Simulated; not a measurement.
# VB: results and run times by method

VB (SMILES [B][V]) has 2 atoms, and is taken here as neutral and with spin multiplicity 7, which need not be its ground state. A run at the PBE0-D4/def2-SVP level (45 basis functions) finished in 0.89 s, on 2 threads of an Intel Xeon 6975P-C (Granite Rapids). Every run below took under a minute.

Neighbour distances: V–B 2.00 Å. Single points, run with an electronic-structure code. Settings: unrestricted. Hardware for each run: 2 threads of an Intel Xeon 6975P-C (Granite Rapids).

| Method | Basis | Energy (hartree) | Wall time | Notes |
| --- | --- | --- | --- | --- |
| LDA | def2-TZVPP | −966.22656 | 1.9 s |  |
| PBE-D4 | def2-TZVPP | −968.39547 | 3.5 s |  |
| r²SCAN-D4 | def2-TZVPP | −968.61560 | 13 s |  |
| B3LYP-D4 | def2-TZVPP | −968.66865 | 2.5 s |  |
| PBE0-D4 | def2-SVP (45 functions) | −968.24655 | 0.89 s |  |
| ωB97M-V | def2-TZVPP | −968.56048 | 9.0 s |  |
| B2PLYP | def2-TZVPP | −968.43952 | 13 s | 6 frozen orbitals |

No ratio to PBE-D4/def2-TZVPP is drawn for the higher levels, because of different settings or searches for a lower state.

The PBE0-D4/def2-SVP run was launched with `dft run input.yaml --threads 2 --pin off --max-ram 5120MiB --backend cpu --events-out ev --progress --plain --runs-dir out`.

Each time is the wall time of a single run on a shared host, where other jobs can slow it. The times of the program are those of a development build of December 2026. Unless noted, its times include a search for a lower state from other starts. The results hold for the settings shown, and need not be converged.
